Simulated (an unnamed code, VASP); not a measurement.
CaHg2 at 2 levels of theory: results, times and hardware

The system is a crystal of composition CaHg2. A run at the PBE0 level (6 atoms, 2×2×3 k mesh) finished in 58 min in VASP, with 1 MPI rank on an Intel Xeon.

Starting cell: 6 atoms, space group Pnnm, edges of 6.180, 6.368 and 4.160 Å, angles of 90°, 27.29 Å³ per atom. Relaxation of cell and atoms, computed with the unnamed code. Settings: plane waves to 420 eV with PAW; a 3×3×4 k mesh; no spin polarisation; PBE. Result: relaxed volume 28.69 Å³/atom, no gap.

Another cell: 6 atoms, space group Pnnm, edges of 6.273, 6.546 and 4.137 Å, angles of 90°, 28.31 Å³ per atom. Single point with forces, stress and fields on a grid, run with VASP 6.6.1. Settings: plane waves to 400 eV with PAW (Ca_sv, Hg); a 2×2×3 k mesh; no spin polarisation. PBE0 took 58 min with 1 MPI rank on an Intel Xeon. Result: no gap, pressure 11.4 GPa, largest force 0.417 eV/Å.

The time of PBE0 includes a first step with PBE, which took 33 s.

Each step of the PBE0 run was launched with:
    mpirun -np 1 vasp_std > vasp.out

Each time is the wall time of a single run on a shared host, where other jobs can slow it. The unnamed code was a development build of December 2026. The 2×2×3 mesh is coarse, and a denser one would cost more. The results hold for the settings shown, and need not be converged.
